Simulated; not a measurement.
Si2NH5F at 2 levels of theory: results, times and hardware

Si2NH5F (SMILES F[SiH2][N][SiH3]) has 9 atoms, and is taken here as neutral and with spin multiplicity 2. A run at the r²SCAN-D4/def2-SVP level (89 basis functions) took 1.4 s, on 2 threads of an Intel Xeon 6975P-C (Granite Rapids). Every run below took under ten seconds.

Neighbour distances: Si–F 1.61 Å, Si–N 1.68 Å, Si–H 1.46 to 1.47 Å. Single points, run with an electronic-structure code. Settings: unrestricted. Each run used 2 threads of an Intel Xeon 6975P-C (Granite Rapids).

Method     Basis                    Energy (hartree)  Wall time  Notes
r²SCAN-D4  def2-SVP (89 functions)  −736.17321        1.4 s      no search from other starts
HF         STO-3G (33 functions)    −725.89442        0.22 s

No ratio is drawn from the two times, since the runs differ in settings.

The r²SCAN-D4/def2-SVP run was launched with:
    dft run input.yaml --threads 2 --pin off --max-ram 4350MiB --events-out events.jsonl --progress --plain --runs-dir runs

Times are wall-clock times, each measured once on a shared host, where other jobs can slow it. The program was a development build of December 2026, and later builds may differ in speed. Unless noted, its times include a search for a lower state from other starts. Results belong to these settings; their convergence is not shown here.
